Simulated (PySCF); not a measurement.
# Timings for C8H14O: B97-D and B3LYP

C8H14O (SMILES CC(C)C1CCC(=O)C1) has 23 atoms, and is taken here as neutral and with spin multiplicity 1. A run at the B3LYP/def2-SVP level (196 basis functions) took 19 s in PySCF, on 1 thread of an Arm Neoverse V1.

Neighbour distances: C–O 1.20 Å, C–C 1.51 to 1.54 Å, C–H 1.09 to 1.10 Å. Single points, computed with PySCF 2.14.0 (with in-house routines). Settings: density fitting. Hardware for each run: 1 thread of an Arm Neoverse V1.

| Method | Basis | Energy (hartree) | HOMO–LUMO gap (eV) | Dipole (D) | Wall time | Notes |
| --- | --- | --- | --- | --- | --- | --- |
| B97-D | cc-pVDZ (196 functions) | −388.22832 | 4.04 | 3.49 | 18 s | continuum solvent, methanol |
| B3LYP | def2-SVP (196 functions) | −388.23262 | 6.15 | 3.68 | 19 s | continuum solvent, water |

No ratio is drawn from the two times, since the runs differ in settings.

Each time is the wall time of a single run on a host shared with other jobs, which makes it rough. Results belong to these settings; their convergence is not shown here.
